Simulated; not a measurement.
# The cost of calculations on C4H5FSe

C4H5FSe (SMILES FC1C=C[Se]C1) has 11 atoms, and is taken here as neutral and with spin multiplicity 3, which need not be its ground state. A run at the PBE0/def2-SVPD level (184 basis functions) finished in 14 s, on 2 threads of an Intel Xeon at 2.7 GHz. Every run below took under a minute.

Neighbour distances: C–Se 1.88 to 1.96 Å, C–F 1.39 Å, C–C 1.34 to 1.52 Å, C–H 1.09 to 1.10 Å. Single point, run with an electronic-structure code. Settings: def2-SVPD (184 functions); unrestricted. PBE0 took 14 s on 2 threads of an Intel Xeon at 2.7 GHz. Result: energy −2655.64810 hartree.

Another geometry was used too. Neighbour distances: C–Se 1.88 to 1.98 Å, C–F 1.39 Å, C–C 1.33 to 1.53 Å, C–H 1.08 to 1.10 Å. Single point, computed with an electronic-structure code. Settings: def2-SVP (127 functions); unrestricted; no search from other starts. r²SCAN-D4 took 8.4 s on 2 threads of an Intel Xeon at 2.7 GHz. Result: energy −2656.04637 hartree.

The PBE0/def2-SVPD run was launched with `dft run input.yaml --threads 2 --pin off --max-ram 4350MiB --events-out events.jsonl --progress --plain --runs-dir runs`.

Times are wall-clock times, each measured once on a host shared with other jobs, which makes it rough. The times of the program are those of a development build of December 2026. Unless noted, its times include a search for a lower state from other starts. Results belong to these settings; their convergence is not shown here.
